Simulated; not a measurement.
The cost of calculations on C3H12InN

C3H12InN has 17 atoms, and is taken here as neutral and with spin multiplicity 1. A run at the CCSD(T)/def2-TZVPP level took 8.7 s, on one NVIDIA H100 GPU and 2 threads of an AMD EPYC 7R13 (Zen 3). Every run below took under ten seconds.

Neighbour distances include: In–N 2.22 Å, In–C 2.16 to 2.50 Å, In–H 2.11 Å, N–H 1.02 Å. The geometry comes from a search for a transition state. Single points, run with an electronic-structure code. Settings: def2-TZVPP; core potential. Each run used one NVIDIA H100 GPU and 2 threads of an AMD EPYC 7R13 (Zen 3).

Method     Energy (hartree)  Dipole (D)  Wall time  Notes
PBE-D4     −366.21977        1.21        2.7 s      also forces
r²SCAN-D4  −366.41983        1.22        2.7 s      also forces
B3LYP-D4   −366.55270        1.25        2.6 s      also forces
PBE0-D4    −366.24335        1.22        2.6 s      also forces
ωB97M-V    −366.28533        1.24        3.8 s      also forces
PBE-QIDH   −366.00806        –           3.4 s
MP2        −365.34739        –           1.9 s
CCSD(T)    −365.43316        –           8.7 s

No ratio to PBE-D4 is drawn for the higher levels, because of different settings or a GPU on a shared host.

Each time is the wall time of a single run on a host shared with other jobs, which makes it rough. Other jobs may have used the GPU too. The program was a development build of December 2026, and later builds may differ in speed. Unless noted, its times include a search for a lower state from other starts. The results hold for the settings shown, and need not be converged.
